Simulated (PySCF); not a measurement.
# C2H13ClOSi4 at 2 levels of theory: results, times and hardware

C2H13ClOSi4 (SMILES [SiH3]C[SiH](O[SiH3])[SiH2]CCl) has 21 atoms, and is taken here as neutral and with spin multiplicity 1. A run at the B3LYP/def2-SVP level (197 basis functions) took 18 s in PySCF, on 1 thread of an Arm Neoverse V2.

Neighbour distances include: Si–Si 2.31 Å, C–Cl 1.79 Å, Si–O 1.62 to 1.63 Å, Si–C 1.90 to 1.92 Å. NMR calculation, run with PySCF 2.14.0 (with in-house routines). Settings: 6-31G* (158 functions); density fitting. B97-2 took 28 s on 1 thread of an Arm Neoverse V2. Result: mean C shielding 183.6 ppm, mean H shielding 28.78 ppm, HOMO–LUMO gap 7.10 eV.

The geometry is the same as above. Single point, run with PySCF 2.14.0 (with in-house routines). Settings: def2-SVP (197 functions); density fitting. B3LYP took 18 s on 1 thread of an Arm Neoverse V2. Result: energy −1776.96792 hartree, HOMO–LUMO gap 7.01 eV, dipole 1.62 D.

Times are wall-clock times, each measured once on a shared host, where other jobs can slow it. Results belong to these settings; their convergence is not shown here.
